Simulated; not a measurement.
The cost of calculations on C2H9N3Si2

C2H9N3Si2 has 16 atoms, and is taken here as neutral and with spin multiplicity 3, which need not be its ground state. A run at the CCSD(T)/def2-SVP level (151 basis functions) finished in 52 s, on 4 threads of an AMD EPYC 9R45 (Zen 5).

Neighbour distances include: Si–Si 2.56 Å, Si–N 1.71 to 1.76 Å, Si–C 1.86 Å, C–C 1.45 Å. Single points, computed with an electronic-structure code. Settings: unrestricted. Each run used 4 threads of an AMD EPYC 9R45 (Zen 5).

Method   Basis                       Energy (hartree)  Correlation energy (hartree)  Wall time  Notes
MP2      def2-TZVPP (365 functions)  −823.52422        −1.14225                      6.9 s      15 frozen orbitals
CCSD(T)  def2-SVP (151 functions)    −822.88503        −1.01094                      52 s       15 frozen orbitals

No cost ratio is given, since the runs differ in settings.

The CCSD(T)/def2-SVP run was launched with:
    dft run input.yaml --threads 4 --pin off --max-ram 7830MiB --events-out events.jsonl --progress --plain --runs-dir runs

Each time is the wall time of a single run on a host shared with other jobs, which makes it rough. The times of the program are those of a development build of December 2026. Unless noted, its times include a search for a lower state from other starts. The results hold for the settings shown, and need not be converged.
